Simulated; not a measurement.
# What HF and B3LYP cost for Si3H6O

Si3H6O (SMILES [SiH3][SiH]1O[SiH2]1) has 10 atoms, and is taken here as neutral and with spin multiplicity 3, which need not be its ground state. A run at the B3LYP/6-31G* level (84 basis functions) took 23 s, on 1 thread of an Arm Neoverse V2. Every run below took under a minute.

Neighbour distances: Si–Si 2.20 to 2.33 Å, Si–O 1.69 to 1.71 Å, Si–H 1.48 to 1.49 Å. Single points, computed with an electronic-structure code. Settings: unrestricted. Each run used 1 thread of an Arm Neoverse V2.

| Method | Basis | Energy (hartree) | Wall time |
| --- | --- | --- | --- |
| HF | 3-21G (60 functions) | −939.96646 | 2.1 s |
| B3LYP | 6-31G* (84 functions) | −947.18660 | 23 s |

No cost ratio is given, since the runs differ in settings.

The B3LYP/6-31G* run was launched with `dft run molecule.yaml --threads 1 --pin off --max-ram 2610MiB --events-out events.jsonl --progress --plain --runs-dir runs`.

Times are wall-clock times, each measured once on a host shared with other jobs, which makes it rough. The times of the program are those of a development build of December 2026. Unless noted, its times include a search for a lower state from other starts. Results belong to these settings; their convergence is not shown here.
